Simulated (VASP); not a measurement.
# Timings for CsHgCl3: PBE and r²SCAN

The system is a crystal of composition CsHgCl3. A run at the r²SCAN level (5 atoms, 4×4×4 k mesh) finished in 2.4 min in VASP, with 1 MPI rank on an AMD EPYC (Zen 5).

Cell: 5 atoms, space group R3m, edges of 5.400 Å, angles of 89.8°, 31.50 Å³ per atom. Single points with forces and stress, run with VASP 6.6.1.
- PBE (plane waves to 500 eV with PAW (Cl, Cs_sv, Hg); 1×2×3 mesh; spin-polarised; symmetry off; total moment held; also populations and fields on a grid): 51 s with 1 MPI rank on an AMD EPYC 7R13 (Zen 3); pressure 3.4 GPa, largest force 0.059 eV/Å, net moment 3.00 μB
- r²SCAN (plane waves to 550 eV with PAW (Cl, Cs_sv, Hg); 4×4×4 mesh; no spin polarisation): 2.4 min with 1 MPI rank on an AMD EPYC (Zen 5); no gap, pressure −1.2 GPa, largest force 0.050 eV/Å

No ratio is drawn from the two times, since the runs differ in hardware and settings. The time of r²SCAN includes a first step with PBE, which took 36 s. A busy host probably lengthened the run of PBE.

The starting cell is the same as above. Relaxation of cell and atoms, computed with VASP 6.6.1. Settings: plane waves to 550 eV with PAW (Cl, Cs_sv, Hg); a 4×4×4 k mesh; no spin polarisation. r²SCAN took 26 min with 1 MPI rank on an AMD EPYC (Zen 5). Result: relaxed volume 30.32 Å³/atom, no gap.

The time of r²SCAN includes a first relaxation with PBE, which took 3.3 min.

Each step of the r²SCAN (single point) run was launched with `mpirun -np 1 vasp_std > vasp.out`.

Each time is the wall time of a single run on a shared host, where other jobs can slow it. The 1×2×3 mesh is coarse, and a denser one would cost more. Results belong to these settings; their convergence is not shown here.
